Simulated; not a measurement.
# Timings for Rb2Sb4S7: PBE and r²SCAN

The system is a periodic cell of composition Rb2Sb4S7. A run at the r²SCAN level (26 atoms, 4×3×3 k mesh) needed 22 min, on 1 thread of an Arm Neoverse V1.

Cell: 26 atoms, space group P-1, edges of 7.802, 9.632 and 11.536 Å, angles of 80.3°, 85.4° and 77.1°, 32.01 Å³ per atom. Single points with forces and stress, computed with an electronic-structure code. Settings: no spin polarisation.

| Method | Basis | k mesh | Gap (eV) | Pressure (GPa) | Largest force (eV/Å) | Wall time | Hardware | Notes |
| --- | --- | --- | --- | --- | --- | --- | --- | --- |
| PBE | PAW, 420 eV | 2×2×2 | 1.87 | 1.1 | 0.241 | 18 s | 4 threads, Arm Neoverse V1 |  |
| r²SCAN | PAW, 500 eV | 4×3×3 | 2.22 | 0.0 | 0.050 | 22 min | 1 thread, Arm Neoverse V1 | also populations and field gradients |

No ratio is drawn from the two times, since the runs differ in hardware and settings.

The r²SCAN run was launched with `dft run input.yaml --threads 1 --pin off --max-ram 3072MiB --backend cpu --events-out ev --progress --plain --runs-dir out`.

Each time is the wall time of a single run on a shared host, where other jobs can slow it. The times of the program are those of a development build of December 2026. Gaps are read on the k mesh, which can miss the band edges. Results belong to these settings; their convergence is not shown here.
